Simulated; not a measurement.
# C2HInLiO at 2 levels of theory: results, times and hardware

C2HInLiO has 6 atoms, and is taken here as neutral and with spin multiplicity 2. A run at the r²SCAN-D4/def2-SVP level (82 basis functions) took 12 s, on 1 thread of an Intel Xeon at 2.5 GHz (Skylake/Cascade Lake). Every run below took under a minute.

Neighbour distances include: In–O 2.35 Å, In–C 2.48 to 2.51 Å, Li–In 3.26 Å, C–O 1.38 Å. Single points, computed with an electronic-structure code. Settings: unrestricted. Hardware for each run: 1 thread of an Intel Xeon at 2.5 GHz (Skylake/Cascade Lake).
- r²SCAN-D4 (def2-SVP, 82 functions; no search from other starts; core potential): 12 s; energy −349.50731 hartree
- HF (STO-3G, 48 functions): 16 s; energy −5839.36652 hartree

No cost ratio is given, since the runs differ in settings. A busy host probably lengthened the run of HF/STO-3G.

The r²SCAN-D4/def2-SVP run was launched with `dft run input.yaml --threads 1 --pin off --max-ram 2610MiB --events-out events.jsonl --progress --plain --runs-dir runs`.

Each time is the wall time of a single run on a host shared with other jobs, which makes it rough. The times of the program are those of a development build of December 2026. Unless noted, its times include a search for a lower state from other starts. The results hold for the settings shown, and need not be converged.
